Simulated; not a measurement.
# C2H8OSeSi at 11 levels of theory: results, times and hardware

C2H8OSeSi (SMILES CO[SiH](C)[SeH]) has 13 atoms, and is taken here as neutral and with spin multiplicity 1. A run at the CCSD(T)/def2-TZVPP level (295 basis functions) needed 8.5 s, on one NVIDIA H100 GPU and 2 threads of an AMD EPYC 7R13 (Zen 3). Every run below took under a minute.

Neighbour distances include: Si–Se 2.27 Å, Si–O 1.64 Å, Si–C 1.86 Å, C–O 1.41 Å. Single points, computed with an electronic-structure code. Each one ran with one NVIDIA H100 GPU and 2 threads of an AMD EPYC 7R13 (Zen 3).

| Method | Basis | Energy (hartree) | Correlation energy (hartree) | HOMO–LUMO gap (eV) | Dipole (D) | Wall time | Notes |
| --- | --- | --- | --- | --- | --- | --- | --- |
| BLYP-D4 | def2-TZVPP (295 functions) | −2847.43230 | – | 5.11 | – | 7.5 s |  |
| revPBE-D4 | def2-TZVPP (295 functions) | −2847.16051 | – | 5.25 | – | 4.5 s |  |
| B97M-V | def2-TZVPP (295 functions) | −2846.91255 | – | 5.76 | – | 6.5 s |  |
| r²SCAN-D4 | def2-TZVPP (295 functions) | −2847.32290 | – | 5.82 | 2.41 | 6.0 s | also forces |
| HSE06-D4 | def2-TZVPP (295 functions) | −2846.85370 | – | 6.49 | – | 6.0 s |  |
| PBE0-D4 | def2-TZVPP (295 functions) | −2846.86650 | – | 7.27 | – | 7.5 s |  |
| ωB97X-V | def2-TZVPP (295 functions) | −2847.13152 | – | 11.64 | – | 6.5 s |  |
| B2PLYP | def2-TZVPP (295 functions) | −2846.81785 | – | – | – | 7.0 s | 17 frozen orbitals |
| MP2 | def2-QZVPP (570 functions) | −2845.59411 | −1.34261 | – | – | 9.0 s | 17 frozen orbitals |
| RPA@PBE | def2-TZVPP (295 functions) | −2845.73252 | −1.61187 | – | – | 12 s | 17 frozen orbitals |
| CCSD(T) | def2-TZVPP (295 functions) | −2845.26016 | −1.07291 | – | – | 8.5 s | 17 frozen orbitals |

No ratio to BLYP-D4/def2-TZVPP is drawn for the higher levels, because of different settings or a GPU on a shared host.

The CCSD(T)/def2-TZVPP run was launched with `dft run in.yaml --threads 2 --pin off --events-out ev --progress --plain --max-ram 32768MiB --backend cuda --devices 0, --max-vram 18GiB`.

Times are wall-clock times, each measured once on a shared host, where other jobs can slow it. Other jobs may have used the GPU too. The times of the program are those of a development build of December 2026. Unless noted, its times include a search for a lower state from other starts. Results belong to these settings; their convergence is not shown here.
